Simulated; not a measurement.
# Timings for Ge3Si4: PBE, CCSD(T) and more

Ge3Si4 has 7 atoms, and is taken here as neutral and with spin multiplicity 1. A run at the CCSD(T)/def2-SVP level (168 basis functions) finished in 48 s, on 4 threads of an Arm Neoverse V2, building on an earlier run. Every run below took under a minute.

Neighbour distances: Ge–Si 2.40 to 2.88 Å, Si–Si 2.34 to 2.55 Å. Single points, computed with an electronic-structure code. Settings: no search from other starts; started from an earlier run. Hardware for each run: 4 threads of an Arm Neoverse V2.

| Method | Basis | Energy (hartree) | Correlation energy (hartree) | HOMO–LUMO gap (eV) | Dipole (D) | Wall time | Notes |
| --- | --- | --- | --- | --- | --- | --- | --- |
| PBE-D4 | def2-TZVP (292 functions) | −7387.60589 | – | 2.13 | 0.62 | 7.5 s | also forces |
| B97M-V | def2-TZVP (292 functions) | −7387.61528 | – | 2.49 | – | 27 s |  |
| r²SCAN-D4 | def2-TZVP (292 functions) | −7388.95289 | – | 2.34 | – | 16 s |  |
| PBE0-D4 | def2-TZVP (292 functions) | −7387.83557 | – | 3.57 | – | 22 s |  |
| ωB97X-V | def2-TZVP (292 functions) | −7388.25611 | – | 7.16 | – | 41 s |  |
| CCSD(T) | def2-SVP (168 functions) | −7381.71396 | −1.09898 | – | – | 48 s | 47 frozen orbitals |

No ratio to PBE-D4/def2-TZVP is drawn for the higher levels, since the runs differ in settings.

The CCSD(T)/def2-SVP run was launched with `dft run in.yaml --threads 4 --pin off --events-out ev --progress --plain --max-ram 4787MiB`.

Each time is the wall time of a single run on a shared host, where other jobs can slow it. The times of the program are those of a development build of December 2026. The results hold for the settings shown, and need not be converged.
